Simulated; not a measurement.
# Si3H5Br: results and run times by method

Si3H5Br (SMILES [SiH3][Si][SiH2]Br) has 9 atoms, and is taken here as neutral and with spin multiplicity 1. A run at the r²SCAN-D4/def2-SVP level (111 basis functions) finished in 1.9 s, on 2 threads of an Arm Neoverse V2.

Neighbour distances: Si–Br 2.30 Å, Si–Si 2.30 to 2.32 Å, Si–H 1.47 Å. Single points, run with an electronic-structure code. Each run used 2 threads of an Arm Neoverse V2.
- r²SCAN-D4 (def2-SVP, 111 functions; no search from other starts): 1.9 s; energy −3444.92971 hartree
- HF (STO-3G, 50 functions): 0.20 s; energy −3404.36571 hartree

No cost ratio is given, since the runs differ in settings.

The r²SCAN-D4/def2-SVP run was launched with `dft run input.yaml --threads 2 --pin off --max-ram 4350MiB --events-out events.jsonl --progress --plain --runs-dir runs`.

Times are wall-clock times, each measured once on a host shared with other jobs, which makes it rough. The program was a development build of December 2026, and later builds may differ in speed. Unless noted, its times include a search for a lower state from other starts. The results hold for the settings shown, and need not be converged.
